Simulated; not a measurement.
# C2H4BBr at 11 levels of theory: results, times and hardware

C2H4BBr (SMILES BrB1CC1) has 8 atoms, and is taken here as neutral and with spin multiplicity 1. A run at the CCSD(T)/def2-TZVPP level (197 basis functions) needed 1.9 min, on 2 threads of an Arm Neoverse V1. Every run below took under five minutes.

Neighbour distances: B–Br 1.87 Å, C–C 1.56 Å, B–C 1.51 Å, C–H 1.09 Å. Single points, run with an electronic-structure code. Each one ran with 2 threads of an Arm Neoverse V1.

| Method | Basis | Energy (hartree) | Correlation energy (hartree) | HOMO–LUMO gap (eV) | Dipole (D) | Wall time | Notes |
| --- | --- | --- | --- | --- | --- | --- | --- |
| LDA | def2-TZVPP (197 functions) | −2673.06561 | – | 3.56 | – | 1.4 s |  |
| BLYP-D4 | def2-TZVPP (197 functions) | −2677.62669 | – | 3.73 | – | 2.3 s |  |
| B97M-V | def2-TZVPP (197 functions) | −2677.20299 | – | 4.40 | – | 12 s |  |
| r²SCAN-D4 | def2-TZVPP (197 functions) | −2677.56769 | – | 4.26 | 0.94 | 6.5 s | also forces |
| BHLYP-D4 | def2-TZVPP (197 functions) | −2677.58144 | – | 8.18 | – | 3.8 s |  |
| HSE06-D4 | def2-TZVPP (197 functions) | −2677.21981 | – | 5.11 | – | 3.8 s |  |
| PBE0-D4 | def2-TZVPP (197 functions) | −2677.22244 | – | 5.90 | – | 3.5 s |  |
| PBE-QIDH | def2-TZVPP (197 functions) | −2676.89093 | – | – | – | 6.5 s | 12 frozen orbitals |
| MP2 | def2-QZVPP (380 functions) | −2676.28908 | −1.04954 | – | – | 25 s | 12 frozen orbitals |
| RPA@PBE | def2-TZVPP (197 functions) | −2676.27170 | −1.12705 | – | – | 6.5 s | 12 frozen orbitals |
| CCSD(T) | def2-TZVPP (197 functions) | −2675.94885 | −0.76300 | – | – | 1.9 min | 12 frozen orbitals |

At the same numerical settings on the same kind of machine, PBE-QIDH/def2-TZVPP took about 4.8 times as long as LDA/def2-TZVPP, RPA@PBE/def2-TZVPP about 4.8 times and CCSD(T)/def2-TZVPP about 83 times. No ratio to LDA/def2-TZVPP is drawn for r²SCAN-D4/def2-TZVPP or MP2/def2-QZVPP, since the runs differ in settings.

The CCSD(T)/def2-TZVPP run was launched with `dft run in.yaml --threads 2 --pin off --events-out ev --progress --plain --max-ram 4352MiB`.

Times are wall-clock times, each measured once on a shared host, where other jobs can slow it. The times of the program are those of a development build of December 2026. Unless noted, its times include a search for a lower state from other starts. Results belong to these settings; their convergence is not shown here.
